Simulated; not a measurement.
# The cost of calculations on C2H4GaO

C2H4GaO (SMILES [CH2][CH2].[O][Ga]) has 8 atoms, and is taken here as neutral and with spin multiplicity 2. A run at the r²SCAN-D4/def2-SVP level (94 basis functions) finished in 5.4 s, on 2 threads of an Intel Xeon at 2.5 GHz (Skylake/Cascade Lake). Every run below took under a minute.

Neighbour distances: Ga–O 1.65 Å, C–C 1.32 Å, C–H 1.08 Å. No bond of normal length joins C2H4 and GaO, which come within 2.94 Å. Single points, computed with an electronic-structure code. Settings: unrestricted. Each run used 2 threads of an Intel Xeon at 2.5 GHz (Skylake/Cascade Lake).
- r²SCAN-D4 (def2-SVP, 94 functions; no search from other starts): 5.4 s; energy −2078.14990 hartree
- HF (STO-3G, 37 functions): 17 s; energy −2051.90290 hartree

No ratio is drawn from the two times, since the runs differ in settings. ⟨S²⟩ of the unrestricted determinant reaches 1.77, against 0.75 for a pure spin state.

The r²SCAN-D4/def2-SVP run was launched with `dft run input.yaml --threads 2 --pin off --max-ram 4350MiB --events-out events.jsonl --progress --plain --runs-dir runs`.

Each time is the wall time of a single run on a shared host, where other jobs can slow it. The program was a development build of December 2026, and later builds may differ in speed. Unless noted, its times include a search for a lower state from other starts. Results belong to these settings; their convergence is not shown here.
